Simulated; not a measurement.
# Timings for Na4H5: PBE, PBE0 and more

Na4H5 has 9 atoms, and is taken here with a charge of −1 and with spin multiplicity 3, which need not be its ground state. A run at the PBE0-D4/def2-TZVPD level (185 basis functions) took 17 s, on 4 threads of an Arm Neoverse V1.

Neighbour distances: Na–Na 3.30 to 3.61 Å, Na–H 2.04 to 2.25 Å, H–H 0.77 Å. No bond of normal length joins Na4H3 and H2, which come within 2.62 Å. Single points, run with an electronic-structure code. Settings: def2-TZVPD (185 functions); unrestricted; no search from other starts. Each run used 4 threads of an Arm Neoverse V1.

| Method | Energy (hartree) | Wall time | Notes |
| --- | --- | --- | --- |
| PBE-D4 | −651.66120 | 11 s | started from an earlier run |
| r²SCAN-D4 | −652.00369 | 19 s | started from an earlier run |
| PBE0-D4 | −651.71959 | 17 s |  |

No ratio to PBE-D4 is drawn for r²SCAN-D4 or PBE0-D4, because of different settings or a start from an earlier run. The highest filled level lies above zero in at least one run, where the extra charge is then held only by the finite basis.

The PBE0-D4 run was launched with `dft run in.yaml --threads 4 --pin off --events-out ev --progress --plain --max-ram 3916MiB`.

Each time is the wall time of a single run on a host shared with other jobs, which makes it rough. The program was a development build of December 2026, and later builds may differ in speed. Results belong to these settings; their convergence is not shown here.
